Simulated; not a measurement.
# C3H5BN2S: results and run times by method

C3H5BN2S (SMILES Bc1ccnn1S) has 12 atoms, and is taken here as neutral and with spin multiplicity 1. A run at the r²SCAN-D4/def2-SVP level (127 basis functions) needed 3.3 s, on 2 threads of an Intel Xeon Platinum 8259CL (Cascade Lake).

Neighbour distances include: N–S 1.71 Å, N–N 1.32 Å, C–N 1.33 to 1.37 Å, C–C 1.39 to 1.40 Å. Single points, run with an electronic-structure code. Each one ran with 2 threads of an Intel Xeon Platinum 8259CL (Cascade Lake).
- r²SCAN-D4 (def2-SVP, 127 functions; no search from other starts): 3.3 s; energy −649.32838 hartree, HOMO–LUMO gap 3.16 eV
- HF (STO-3G, 44 functions): 0.44 s; energy −640.10141 hartree

No cost ratio is given, since the runs differ in settings.

The r²SCAN-D4/def2-SVP run was launched with `dft run input.yaml --threads 2 --pin off --max-ram 5220MiB --events-out events.jsonl --progress --plain --runs-dir runs`.

Times are wall-clock times, each measured once on a host shared with other jobs, which makes it rough. The program was a development build of December 2026, and later builds may differ in speed. Unless noted, its times include a search for a lower state from other starts. Results belong to these settings; their convergence is not shown here.
